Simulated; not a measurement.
# C17H12F6S3 at 3 levels of theory: results, times and hardware

C17H12F6S3 (SMILES Cc1cc(-c2sc(C(F)(F)F)cc2C)sc1-c1cc(C)c(C(F)(F)F)s1) has 38 atoms, and is taken here as neutral and with spin multiplicity 1. A run at the PBE0-D4/def2-TZVP level (896 basis functions) took 9.5 s, on one NVIDIA H100 GPU and 2 threads of an AMD EPYC 7R13 (Zen 3), building on an earlier run. Every run below took under ten seconds.

Neighbour distances: C–S 1.73 to 1.75 Å, C–F 1.35 to 1.36 Å, C–C 1.38 to 1.50 Å, C–H 1.10 to 1.11 Å. Single points, run with an electronic-structure code. Settings: def2-TZVP (896 functions); no search from other starts; density fitting; started from an earlier run. Hardware for each run: one NVIDIA H100 GPU and 2 threads of an AMD EPYC 7R13 (Zen 3).

| Method | Energy (hartree) | HOMO–LUMO gap (eV) | Dipole (D) | Wall time | Notes |
| --- | --- | --- | --- | --- | --- |
| PBE-D4 | −2447.41485 | 2.11 | 1.93 | 8.5 s | also forces |
| r²SCAN-D4 | −2448.58041 | 2.26 | – | 9.0 s |  |
| PBE0-D4 | −2447.53771 | 3.51 | 2.07 | 9.5 s | also forces |

No ratio to PBE-D4 is drawn for r²SCAN-D4 or PBE0-D4, because of different settings or a start from an earlier run.

The PBE0-D4 run was launched with `dft run in.yaml --threads 2 --pin off --events-out ev --progress --plain --max-ram 32768MiB --backend cuda --devices 0, --max-vram 18GiB`.

Times are wall-clock times, each measured once on a shared host, where other jobs can slow it. Other jobs may have used the GPU too. The times of the program are those of a development build of December 2026. Results belong to these settings; their convergence is not shown here.
